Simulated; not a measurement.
The cost of calculations on CH2AlFSi

CH2AlFSi (SMILES C=[Si-][Al+][F]) has 6 atoms, and is taken here as neutral and with spin multiplicity 1. A run at the r²SCAN-D4/def2-SVP level (74 basis functions) needed 2.1 s, on 1 thread of an Arm Neoverse V1.

Neighbour distances: Al–Si 2.41 Å, Al–F 1.68 Å, Si–C 1.77 Å, C–H 1.08 Å. Single points, run with an electronic-structure code. Each run used 1 thread of an Arm Neoverse V1.

Method     Basis                    Energy (hartree)  Wall time  Notes
r²SCAN-D4  def2-SVP (74 functions)  −670.64933        2.1 s      no search from other starts
HF         STO-3G (30 functions)    −661.09453        0.16 s

No cost ratio is given, since the runs differ in settings.

The r²SCAN-D4/def2-SVP run was launched with:
    dft run input.yaml --threads 1 --pin off --max-ram 2610MiB --events-out events.jsonl --progress --plain --runs-dir runs

Times are wall-clock times, each measured once on a shared host, where other jobs can slow it. The program was a development build of December 2026, and later builds may differ in speed. Unless noted, its times include a search for a lower state from other starts. Results belong to these settings; their convergence is not shown here.
